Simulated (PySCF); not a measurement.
How long does B3LYP take for C4H5FSi?

C4H5FSi (SMILES C#C[SiH2]C=CF) has 11 atoms, and is taken here as neutral and with spin multiplicity 1. An NMR calculation at the B3LYP/pcSseg-2 level (293 basis functions) needed 45 s in PySCF, on 1 thread of an Arm Neoverse V1.

Neighbour distances include: Si–C 1.84 to 1.87 Å, C–F 1.33 Å, C–C 1.22 to 1.33 Å, Si–H 1.49 Å. NMR calculations, computed with PySCF 2.14.0 (with in-house routines). Settings: pcSseg-2 (293 functions); density fitting. Each one ran with 1 thread of an Arm Neoverse V1.

Method  Mean C shielding (ppm)  Mean H shielding (ppm)  HOMO–LUMO gap (eV)  Wall time
B97-D   67.3                    26.65                   5.01                58 s
PBE     63.1                    26.34                   4.94                60 s
B3LYP   61.6                    26.64                   6.63                45 s
PBE0    65.8                    26.46                   7.07                38 s
WP04    57.3                    27.18                   6.17                41 s

With matching settings and hardware, B3LYP took about 0.74 times as long as PBE. A ratio under one can come from fewer iterations or a quieter host. No ratio to PBE is drawn for PBE0, because of possibly different loads on the hosts.

Times are wall-clock times, each measured once on a host shared with other jobs, which makes it rough. The results hold for the settings shown, and need not be converged.
